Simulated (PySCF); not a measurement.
# C6H13As: results and run times by method

C6H13As (SMILES CC=CC[As](C)C) has 20 atoms, and is taken here as neutral and with spin multiplicity 1. An NMR calculation at the PBE0/pcSseg-1 level (208 basis functions) finished in 72 s in PySCF, on 1 thread of an Arm Neoverse N1. Every run below took under five minutes.

Neighbour distances: C–As 1.96 to 1.99 Å, C–C 1.34 to 1.49 Å, C–H 1.10 Å. NMR calculations, computed with PySCF 2.14.0 (with in-house routines). Settings: pcSseg-1 (208 functions); density fitting. Each run used 1 thread of an Arm Neoverse N1.

| Method | Mean C shielding (ppm) | Mean H shielding (ppm) | HOMO–LUMO gap (eV) | Wall time | Notes |
| --- | --- | --- | --- | --- | --- |
| PBE0 | 124.7 | 29.27 | 6.83 | 72 s | continuum solvent, chloroform; also field gradients |
| WP04 | 111.9 | 29.73 | 5.85 | 66 s |  |

No cost ratio is given, since the runs differ in settings.

Times are wall-clock times, each measured once on a shared host, where other jobs can slow it. Results belong to these settings; their convergence is not shown here.
